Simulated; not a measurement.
# Zn36HO36 at 3 levels of theory: results, times and hardware

The system is a supercell of composition Zn36HO36 with a charge of +1 per cell. A run at the HSE06 level (73 atoms, 1×1×1 k mesh) took 3.6 min, on 8 threads of an AMD EPYC (Zen 3), building on an earlier run. Every run below took under five minutes.

Cell: 73 atoms, edges of 9.840, 9.840 and 10.588 Å, angles of 90°, 90° and 120°, 12.16 Å³ per atom. Single points with forces, run with an electronic-structure code. Settings: no spin polarisation. Each run used 8 threads of an AMD EPYC (Zen 3).

| Method | Basis | k mesh | Gap (eV) | Largest force (eV/Å) | Wall time | Notes |
| --- | --- | --- | --- | --- | --- | --- |
| PBE | PAW (an earlier set), 420 eV | 2×2×2 shifted | 1.61 | 0.191 | 2.1 min | started from an earlier run; also populations and analysis of states |
| r²SCAN | PAW (an earlier set), 500 eV | 2×2×2 shifted | 1.98 | 0.291 | 2.7 min |  |
| HSE06 | PAW (an earlier set), 420 eV | 1×1×1 | 2.43 | 0.581 | 3.6 min | started from an earlier run; also populations and analysis of states |

No ratio to PBE is drawn for r²SCAN or HSE06, since the runs differ in settings.

The HSE06 run was launched with `dft run input.yaml --threads 8 --pin off --max-ram 19783MiB --backend cpu --events-out ev --progress --plain --runs-dir out`.

Times are wall-clock times, each measured once on a shared host, where other jobs can slow it. The times of the program are those of a development build of December 2026. Gaps lie between the cell's highest filled and lowest empty level on the k mesh. The 1×1×1 mesh is coarse, and a denser one would cost more. Results belong to these settings; their convergence is not shown here.
